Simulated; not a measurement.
# TiIn15P16: results and run times by method

The system is a supercell of composition TiIn15P16. A run at the HSE06 level (32 atoms, 1×1×1 shifted k mesh) took 2.4 min, on 8 threads of an Intel Xeon Platinum 8488C (Sapphire Rapids), building on an earlier run.

Cell: 32 atoms, edges of 10.233 Å, angles of 109.5°, 25.78 Å³ per atom. Single points with forces, computed with an electronic-structure code. Settings: a 1×1×1 shifted k mesh; spin-polarised; total moment held. Each run used 8 threads of an Intel Xeon Platinum 8488C (Sapphire Rapids).
- PBE (plane waves to 550 eV with PAW (an earlier set)): 13 s; gap 0.13 eV, largest force 0.010 eV/Å, net moment 1.00 μB
- r²SCAN (plane waves to 500 eV with PAW (an earlier set)): 23 s; gap 0.50 eV, largest force 0.218 eV/Å, net moment 1.00 μB
- HSE06 (plane waves to 420 eV with PAW (an earlier set); started from an earlier run; also populations, field gradients and analysis of states): 2.4 min; largest force 0.389 eV/Å

No ratio to PBE is drawn for r²SCAN or HSE06, since the runs differ in settings. At one k point in this cell, the results of HSE06 may be off.

The HSE06 run was launched with `dft run input.yaml --threads 8 --pin off --max-ram 19783MiB --backend cpu --events-out ev --progress --plain --runs-dir out`.

Each time is the wall time of a single run on a shared host, where other jobs can slow it. The times of the program are those of a development build of December 2026. With spin, its times can include a search for a lower state. Gaps lie between the cell's highest filled and lowest empty level on the k mesh. The 1×1×1 mesh is coarse, and a denser one would cost more. Some runs may not have reached the lowest state. The results hold for the settings shown, and need not be converged.
